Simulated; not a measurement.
Timings for CH5BN: PBE, CCSD(T) and more

CH5BN has 8 atoms, and is taken here as neutral and with spin multiplicity 2. A run at the CCSD(T)/def2-TZVPP level (163 basis functions) needed 75 s, on 2 threads of an Arm Neoverse V2. Every run below took under five minutes.

Neighbour distances include: C–N 1.42 Å, B–C 1.56 Å, N–H 1.02 Å, C–H 1.10 to 1.12 Å. Single points, computed with an electronic-structure code. Settings: def2-TZVPP (163 functions); unrestricted. Each one ran with 2 threads of an Arm Neoverse V2.

Method     Energy (hartree)  Correlation energy (hartree)  Wall time  Notes
PBE-D4     −120.49385        –                             2.0 s
r²SCAN-D4  −120.58916        –                             4.3 s
B3LYP-D4   −120.68135        –                             2.8 s
PBE0-D4    −120.51292        –                             2.7 s
ωB97M-V    −120.59646        –                             8.0 s
CCSD(T)    −120.39267        −0.50605                      75 s       3 frozen orbitals

No ratio to PBE-D4 is drawn for the higher levels, because of different settings or searches for a lower state.

The CCSD(T) run was launched with:
    dft run in.yaml --threads 2 --pin off --events-out ev --progress --plain --max-ram 4352MiB

Times are wall-clock times, each measured once on a host shared with other jobs, which makes it rough. The times of the program are those of a development build of December 2026. Unless noted, its times include a search for a lower state from other starts. The results hold for the settings shown, and need not be converged.
